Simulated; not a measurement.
What PBE and B3LYP cost for SnNH6Cl

SnNH6Cl has 9 atoms, and is taken here as neutral and with spin multiplicity 1. A geometry optimisation at the B3LYP-D4/def2-SVP level (88 basis functions) finished in 16 s, on 2 threads of an Arm Neoverse V2. Every run below took under a minute.

Neighbour distances at the start: Sn–N 2.10 Å, Sn–H 1.71 to 1.73 Å, Cl–H 1.34 Å, N–H 1.02 Å. No bond of normal length joins SnNH5 and HCl, which come within 2.25 Å. Geometry optimisation, run with an electronic-structure code. Settings: def2-SVP (88 functions); core potential. B3LYP-D4 took 16 s on 2 threads of an Arm Neoverse V2. Result: energy −732.75253 hartree, dipole 4.68 D.

Neighbour distances at the start: Sn–N 2.10 Å, Sn–H 1.71 to 1.74 Å, Cl–H 1.35 Å, N–H 1.03 Å. No bond of normal length joins SnNH5 and HCl, which come within 2.24 Å. Geometry optimisation, run with an electronic-structure code. Settings: def2-SVP (88 functions); core potential. PBE took 34 s on 2 threads of an Arm Neoverse V2. Result: energy −732.40775 hartree, dipole 3.70 D.

The B3LYP-D4 run was launched with:
    dft run input.yaml --threads 2 --pin off --max-ram 3072MiB --backend cpu --events-out ev --progress --plain --runs-dir out

Each time is the wall time of a single run on a host shared with other jobs, which makes it rough. The program was a development build of December 2026, and later builds may differ in speed. Unless noted, its times include a search for a lower state from other starts. Results belong to these settings; their convergence is not shown here.
